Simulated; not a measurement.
InGaNHF: results and run times by method

InGaNHF has 5 atoms, and is taken here with a charge of +1 and with spin multiplicity 1. A run at the r²SCAN-D4/def2-SVP level (91 basis functions) needed 5.4 s, on 1 thread of an Intel Xeon at 2.5 GHz (Skylake/Cascade Lake).

Neighbour distances: Ga–F 1.78 Å, Ga–N 1.79 Å, N–H 1.02 Å. No bond of normal length joins GaNHF and In, which come within 2.79 Å. Single points, computed with an electronic-structure code. Each one ran with 1 thread of an Intel Xeon at 2.5 GHz (Skylake/Cascade Lake).

Method     Basis                    Energy (hartree)  HOMO–LUMO gap (eV)  Wall time  Notes
r²SCAN-D4  def2-SVP (91 functions)  −2269.57725       1.34                5.4 s      no search from other starts; core potential
HF         STO-3G (56 functions)    −7735.91551       –                   4.8 s

No cost ratio is given, since the runs differ in settings.

The r²SCAN-D4/def2-SVP run was launched with:
    dft run input.yaml --threads 1 --pin off --max-ram 2610MiB --events-out events.jsonl --progress --plain --runs-dir runs

Times are wall-clock times, each measured once on a shared host, where other jobs can slow it. The times of the program are those of a development build of December 2026. Unless noted, its times include a search for a lower state from other starts. The results hold for the settings shown, and need not be converged.
